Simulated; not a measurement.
CH6Ge2Si: results and run times by method

CH6Ge2Si has 10 atoms, and is taken here as neutral and with spin multiplicity 1. A run at the r²SCAN-D4/def2-SVP level (126 basis functions) needed 3.0 s, on 2 threads of an Arm Neoverse V1. Every run below took under ten seconds.

Neighbour distances include: Ge–Ge 2.33 Å, Ge–Si 2.31 to 2.55 Å, Si–C 1.91 Å, Si–H 1.49 Å. No bond of normal length joins CH4Ge2Si, H and H, which come within 0.80 Å. Single points, computed with an electronic-structure code. Each run used 2 threads of an Arm Neoverse V1.

Method     Basis                     Energy (hartree)  Wall time  Notes
r²SCAN-D4  def2-SVP (126 functions)  −4484.44326       3.0 s      no search from other starts
HF         STO-3G (56 functions)     −4429.82274       0.48 s

No cost ratio is given, since the runs differ in settings.

The r²SCAN-D4/def2-SVP run was launched with:
    dft run input.yaml --threads 2 --pin off --max-ram 4350MiB --events-out events.jsonl --progress --plain --runs-dir runs

Times are wall-clock times, each measured once on a host shared with other jobs, which makes it rough. The times of the program are those of a development build of December 2026. Unless noted, its times include a search for a lower state from other starts. Results belong to these settings; their convergence is not shown here.
